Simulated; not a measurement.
# What HF and r²SCAN cost for CH11NO2Si3

CH11NO2Si3 (SMILES CN([SiH2]O)[SiH2]O[SiH3]) has 18 atoms, and is taken here as neutral and with spin multiplicity 1. A run at the r²SCAN-D4/def2-SVP level (165 basis functions) needed 0.74 s, on 4 threads of an AMD EPYC 9R45 (Zen 5). Every run below took under ten seconds.

Neighbour distances include: Si–O 1.61 to 1.63 Å, Si–N 1.73 to 1.74 Å, C–N 1.45 Å, Si–H 1.46 to 1.47 Å. Single points, run with an electronic-structure code. Hardware for each run: 4 threads of an AMD EPYC 9R45 (Zen 5).
- r²SCAN-D4 (def2-SVP, 165 functions; no search from other starts): 0.74 s; energy −1117.87195 hartree
- HF (STO-3G, 58 functions): 0.14 s; energy −1102.13356 hartree

No cost ratio is given, since the runs differ in settings.

The r²SCAN-D4/def2-SVP run was launched with `dft run input.yaml --threads 4 --pin off --max-ram 7830MiB --events-out events.jsonl --progress --plain --runs-dir runs`.

Times are wall-clock times, each measured once on a host shared with other jobs, which makes it rough. The times of the program are those of a development build of December 2026. Unless noted, its times include a search for a lower state from other starts. Results belong to these settings; their convergence is not shown here.
